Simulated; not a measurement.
MgH2 at 11 levels of theory: results, times and hardware

MgH2 has 3 atoms, and is taken here with a charge of +1 and with spin multiplicity 4, which need not be its ground state. A run at the full CI/cc-pVQZ level (119 basis functions) needed 14 s, on 1 thread of an AMD EPYC 7R13 (Zen 3). Every run below took under a minute.

Neighbour distances: Mg–H 2.00 Å. Single points, computed with an electronic-structure code. Settings: cc-pVQZ (119 functions).

Method   Energy (hartree)  Correlation energy (hartree)  Wall time  Hardware                                            Notes
PBE      −200.48082        –                             14 s       1 × NVIDIA H100 + 2 threads, AMD EPYC 7R13 (Zen 3)  unrestricted
r²SCAN   −200.58417        –                             12 s       1 × NVIDIA H100 + 2 threads, AMD EPYC 7R13 (Zen 3)  unrestricted
HF       −200.16177        –                             0.61 s     1 thread, AMD EPYC 7R13 (Zen 3)                     unrestricted
B3LYP    −200.62199        –                             11 s       1 × NVIDIA H100 + 2 threads, AMD EPYC 7R13 (Zen 3)  unrestricted
PBE0     −200.50086        –                             12 s       1 × NVIDIA H100 + 2 threads, AMD EPYC 7R13 (Zen 3)  unrestricted
ωB97M-V  −200.57230        –                             10 s       1 × NVIDIA H100 + 2 threads, AMD EPYC 7R13 (Zen 3)  unrestricted
B2PLYP   −200.48186        –                             11 s       1 × NVIDIA H100 + 2 threads, AMD EPYC 7R13 (Zen 3)  5 frozen orbitals; unrestricted
RPA@PBE  −200.22815        −0.07307                      7.5 s      1 × NVIDIA H100 + 2 threads, AMD EPYC 7R13 (Zen 3)  5 frozen orbitals; unrestricted
CCSD(T)  −200.17348        −0.01170                      18 s       1 × NVIDIA H100 + 2 threads, AMD EPYC 7R13 (Zen 3)  5 frozen orbitals; unrestricted
CCSDT    −200.17350        −0.01172                      12 s       1 × NVIDIA H100 + 2 threads, AMD EPYC 7R13 (Zen 3)  5 frozen orbitals; unrestricted
full CI  −200.17343        –                             14 s       1 thread, AMD EPYC 7R13 (Zen 3)                     5 frozen orbitals; restricted open-shell

No ratio to PBE is drawn for the higher levels, because of different hardware or settings or searches for a lower state. A busy host probably lengthened several of these runs.

The full CI run was launched with:
    dft run in.yaml --threads 1 --pin off --events-out ev --progress --plain --max-ram 4096MiB --backend cpu

Each time is the wall time of a single run on a host shared with other jobs, which makes it rough. Other jobs may have used the GPU too. The program was a development build of December 2026, and later builds may differ in speed. Unless noted, its times include a search for a lower state from other starts. The results hold for the settings shown, and need not be converged.
